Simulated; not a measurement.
# How long does CCSD(T) take for Si3O?

Si3O (SMILES [O+]1=[Si]=[Si]=[Si-]1) has 4 atoms, and is taken here as neutral and with spin multiplicity 1. A run at the CCSD(T)/def2-TZVPP level (157 basis functions) needed 58 s, on 1 thread of an AMD EPYC (Zen 3). Every run below took under a minute.

Neighbour distances: Si–Si 2.29 Å, Si–O 1.69 Å. Single points, computed with an electronic-structure code. Each run used 1 thread of an AMD EPYC (Zen 3).
- r²SCAN-D4 (def2-SVP, 68 functions; no search from other starts): 5.1 s; energy −943.18545 hartree, HOMO–LUMO gap 1.12 eV
- HF (STO-3G, 32 functions): 1.1 s; energy −930.51351 hartree

No cost ratio is given, since the runs differ in settings.

Another geometry was used too. Neighbour distances: Si–Si 2.31 Å, Si–O 1.76 Å. Single point, computed with an electronic-structure code. Settings: def2-TZVPP (157 functions). CCSD(T) (16 frozen orbitals) took 58 s on 1 thread of an AMD EPYC (Zen 3). Result: energy −942.24035 hartree, correlation energy −0.60186 hartree.

The CCSD(T)/def2-TZVPP run was launched with `dft run input.yaml --threads 1 --pin off --max-ram 2610MiB --events-out events.jsonl --progress --plain --runs-dir runs`.

Each time is the wall time of a single run on a shared host, where other jobs can slow it. The program was a development build of December 2026, and later builds may differ in speed. Unless noted, its times include a search for a lower state from other starts. Results belong to these settings; their convergence is not shown here.
